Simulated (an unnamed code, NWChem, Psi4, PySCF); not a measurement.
# CS at 19 levels of theory: results, times and hardware

CS has 2 atoms, and is taken here with a charge of +1 and with spin multiplicity 2. A run at the CCSD(T)/cc-pVTZ level (64 basis functions) finished in NWChem, on 1 thread of an Intel Xeon Platinum 8259CL (Cascade Lake).

Neighbour distances: C–S 1.65 Å. Single points, run with the unnamed code. Each run used 1 thread of an Arm Neoverse V1.

| Method | Basis | Energy (hartree) | Correlation energy (hartree) | Wall time | Notes |
| --- | --- | --- | --- | --- | --- |
| BLYP | def2-QZVPP (127 functions) | −435.82492 | – | 4.7 s | unrestricted |
| PBE | def2-QZVPP (127 functions) | −435.60336 | – | 4.5 s | unrestricted |
| B97M-V | def2-QZVPP (127 functions) | −435.70929 | – | 8.0 s | unrestricted |
| r²SCAN | def2-QZVPP (127 functions) | −435.76654 | – | 6.0 s | unrestricted |
| HF | def2-QZVPP (127 functions) | −434.98374 | – | 9.5 s | unrestricted |
| B3LYP | def2-QZVPP (127 functions) | −435.82919 | – | 3.4 s | unrestricted |
| PBE0 | def2-QZVPP (127 functions) | −435.62077 | – | 3.5 s | unrestricted |
| ωB97M-V | def2-QZVPP (127 functions) | −435.77554 | – | 12 s | unrestricted |
| B2PLYP | def2-QZVPP (127 functions) | −435.65940 | – | 4.7 s | 6 frozen orbitals; unrestricted |
| RPA@PBE | 6-31G (22 functions) | −435.07023 | −0.25822 | 2.8 s | 6 frozen orbitals; unrestricted |
| CCSD(T) | 6-31G (22 functions) | −435.01763 | −0.19725 | 0.90 s | 6 frozen orbitals; restricted open-shell |
| CCSDT(Q) | 6-31G (22 functions) | −435.01975 | −0.19936 | 4.1 s | 6 frozen orbitals; restricted open-shell |
| CCSDTQ | 6-31G (22 functions) | −435.02023 | −0.19984 | 36 s | 6 frozen orbitals; restricted open-shell |
| full CI | 6-31G (22 functions) | −435.02060 | – | 26 s | 6 frozen orbitals; restricted open-shell |

No ratio to PBE/def2-QZVPP is drawn for the higher levels, because of different settings or searches for a lower state. ⟨S²⟩ of the unrestricted determinant reaches 1.92, against 0.75 for a pure spin state. CCSDTQ/6-31G lies 2.60 millihartree below CCSD(T)/6-31G. The T1 diagnostic reaches 0.060, so coupled cluster is less dependable here than usual.

Another geometry was used too. Neighbour distances: C–S 1.53 Å. Single points, run with NWChem 7.3.0. Settings: cc-pVTZ (64 functions); unrestricted.

| Method | Energy (hartree) | Correlation energy (hartree) | Hardware | Notes |
| --- | --- | --- | --- | --- |
| revPBE | −435.75148 | – | 1 thread, Intel Xeon 6975P-C (Granite Rapids) |  |
| r²SCAN | −435.77542 | – | 1 thread, Intel Xeon 6975P-C (Granite Rapids) |  |
| HF | −434.98911 | – | 1 thread, Intel Xeon Platinum 8259CL (Cascade Lake) |  |
| B3LYP | −435.83740 | – | 1 thread, Intel Xeon 6975P-C (Granite Rapids) |  |
| B2PLYP | −435.66884 | – | 1 thread, Intel Xeon 6975P-C (Granite Rapids) | 6 frozen orbitals |
| MP2 | −435.20489 | −0.21579 | 1 thread, Intel Xeon Platinum 8259CL (Cascade Lake) | 6 frozen orbitals |
| MP3 | −435.22798 | −0.23888 | 1 thread, Intel Xeon 6975P-C (Granite Rapids) | 6 frozen orbitals |
| CCSD(T) | −435.27667 | −0.28756 | 1 thread, Intel Xeon Platinum 8259CL (Cascade Lake) | 6 frozen orbitals |

⟨S²⟩ of the unrestricted determinant reaches 1.60, against 0.75 for a pure spin state. MP2 gives 75 % of the correlation energy of CCSD(T).

The geometry is the same as just above. Single points, computed with Psi4 1.11. Settings: cc-pVTZ (64 functions); unrestricted.

| Method | Energy (hartree) | Correlation energy (hartree) | Hardware | Notes |
| --- | --- | --- | --- | --- |
| PBE | −435.60817 | – | 1 thread, Intel Xeon 6975P-C (Granite Rapids) | also forces |
| M06-L | −435.82234 | – | 1 thread, Intel Xeon 6975P-C (Granite Rapids) | also forces |
| B3LYP | −435.83740 | – | 1 thread, Intel Xeon 6975P-C (Granite Rapids) | also forces |
| DSD-PBEP86 | −435.44086 | – | 1 thread, AMD EPYC 9R45 (Zen 5) | 6 frozen orbitals; density fitting for correlation |
| MP3 | −435.22798 | −0.23888 | 1 thread, AMD EPYC 9R45 (Zen 5) | 6 frozen orbitals |

⟨S²⟩ of the unrestricted determinant reaches 1.60, against 0.75 for a pure spin state.

The geometry is the same as just above. Single points, computed with PySCF 2.14.0. Settings: cc-pVTZ (64 functions); unrestricted. Each one ran with 1 thread of an Arm Neoverse V1.

| Method | Energy (hartree) | Correlation energy (hartree) | Notes |
| --- | --- | --- | --- |
| PBE | −435.60817 | – |  |
| r²SCAN | −435.77542 | – |  |
| B3LYP | −435.83740 | – |  |
| B2PLYP | −435.66884 | – | 6 frozen orbitals |
| CCSD(T) | −435.27667 | −0.28756 | 6 frozen orbitals |

⟨S²⟩ of the unrestricted determinant reaches 1.60, against 0.75 for a pure spin state. The T1 diagnostic reaches 0.098, so coupled cluster is less dependable here than usual.

The CCSD(T)/cc-pVTZ (NWChem) run was launched with `nwchem mol.nw > mol.out`.

Each time is the wall time of a single run on a shared host, where other jobs can slow it. The times of the unnamed code are those of a development build of December 2026. Unless noted, its times include a search for a lower state from other starts. Results belong to these settings; their convergence is not shown here.
